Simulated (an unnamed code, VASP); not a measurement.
# What PBE and HSE06 cost for WS2

The system is a crystal of composition WS2. A run at the HSE06 level (6 atoms, 4×4×4 k mesh) took 2.6 h in VASP, with 1 MPI rank on an Intel Xeon.

Cell: 6 atoms, space group I4_1/amd, edges of 5.784 Å, angles of 131.5°, 131.5° and 71.1°, 17.73 Å³ per atom. Single points with forces and stress, run with VASP 6.6.1. Settings: no spin polarisation.
- PBE (plane waves to 500 eV with PAW (S, W_sv); 6×6×6 shifted mesh): 89 s with 1 MPI rank on an AMD EPYC (Zen 5); no gap, pressure 2.0 GPa, largest force 0.185 eV/Å
- r²SCAN (plane waves to 550 eV with PAW (S, W_sv); 6×6×6 mesh; also fields on a grid): 8.5 min with 1 MPI rank on an AMD EPYC (Zen 5); no gap, pressure 0.2 GPa, largest force 0.002 eV/Å
- HSE06 (plane waves to 400 eV with PAW (S, W_sv); 4×4×4 mesh): 2.6 h with 1 MPI rank on an Intel Xeon; no gap, pressure −3.5 GPa, largest force 0.008 eV/Å

No ratio to PBE is drawn for r²SCAN or HSE06, since the runs differ in hardware or settings. The times of r²SCAN and HSE06 include a first step with PBE, which took 2.1 min and 35 s.

Starting cell: 6 atoms, space group I4_1/amd, edges of 5.584 Å, angles of 130.1°, 130.1° and 73.3°, 16.60 Å³ per atom. Relaxation of cell and atoms, run with the unnamed code. Settings: plane waves to 500 eV with PAW; an 8×8×8 k mesh; no spin polarisation; r²SCAN+rVV10. Result: relaxed volume 17.38 Å³/atom, no gap.

Each step of the HSE06 run was launched with `mpirun -np 1 vasp_std > vasp.out`.

Each time is the wall time of a single run on a shared host, where other jobs can slow it. The unnamed code was a development build of December 2026. The 4×4×4 mesh is coarse, and a denser one would cost more. The results hold for the settings shown, and need not be converged.
